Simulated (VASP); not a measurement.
# The cost of calculations on RaAlSiH

The system is a crystal of composition RaAlSiH. A run at the HSE06 level (4 atoms, 4×4×4 k mesh) needed 11 min in VASP, with 1 MPI rank on an Intel Xeon.

Cell: 4 atoms, space group P3m1, edges of 4.378, 4.378 and 5.430 Å, angles of 90°, 90° and 120°, 22.53 Å³ per atom. Single points with forces and stress, run with VASP 6.6.1. Settings: no spin polarisation.

| Method | Basis | k mesh | Gap (eV) | Pressure (GPa) | Largest force (eV/Å) | Wall time | Hardware | Notes |
| --- | --- | --- | --- | --- | --- | --- | --- | --- |
| PBE | PAW (Al, H, Ra_sv, Si), 500 eV | 6×6×4 | 0.86 | −0.1 | 0.008 | 81 s | 1 MPI rank, Intel Xeon | symmetry off |
| r²SCAN | PAW (Al, H, Ra_sv, Si), 550 eV | 6×6×4 | 1.07 | −0.2 | 0.125 | 3.6 min | 1 MPI rank, AMD EPYC (Zen 5) |  |
| HSE06 | PAW (Al, H, Ra_sv, Si), 400 eV | 4×4×4 | 1.29 | −0.9 | 0.102 | 11 min | 1 MPI rank, Intel Xeon |  |

No ratio to PBE is drawn for r²SCAN or HSE06, since the runs differ in hardware or settings. The times of r²SCAN and HSE06 include a first step with PBE, which took 59 s and 20 s.

Each step of the HSE06 run was launched with `mpirun -np 1 vasp_std > vasp.out`.

Each time is the wall time of a single run on a host shared with other jobs, which makes it rough. Gaps are read on the k mesh, which can miss the band edges. Results belong to these settings; their convergence is not shown here.
